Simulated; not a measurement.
# C6H5NO: results and run times by method

C6H5NO (SMILES N#CC1=COC=CC1) has 13 atoms, and is taken here as neutral and with spin multiplicity 1. A run at the CCSD(T)/def2-SVP level (137 basis functions) finished in 26 s, on 4 threads of an Arm Neoverse V1. Every run below took under a minute.

Neighbour distances: C–O 1.35 to 1.38 Å, C–N 1.16 Å, C–C 1.33 to 1.52 Å, C–H 1.09 to 1.11 Å. Single points, computed with an electronic-structure code. Each run used 4 threads of an Arm Neoverse V1.
- MP2 (def2-TZVPP, 318 functions; 8 frozen orbitals): 8.1 s; energy −360.86785 hartree, correlation energy −1.35089 hartree
- CCSD(T) (def2-SVP, 137 functions; 8 frozen orbitals): 26 s; energy −360.30373 hartree, correlation energy −1.19615 hartree

No ratio is drawn from the two times, since the runs differ in settings.

Another geometry was used too. Neighbour distances: C–O 1.35 to 1.37 Å, C–N 1.15 Å, C–C 1.32 to 1.51 Å, C–H 1.08 to 1.10 Å. Single point, run with an electronic-structure code. Settings: def2-SVP (137 functions); no search from other starts. r²SCAN-D4 took 1.8 s on 4 threads of an Arm Neoverse V1. Result: energy −361.09012 hartree.

The CCSD(T)/def2-SVP run was launched with `dft run input.yaml --threads 4 --pin off --max-ram 7830MiB --events-out events.jsonl --progress --plain --runs-dir runs`.

Each time is the wall time of a single run on a host shared with other jobs, which makes it rough. The program was a development build of December 2026, and later builds may differ in speed. Unless noted, its times include a search for a lower state from other starts. Results belong to these settings; their convergence is not shown here.
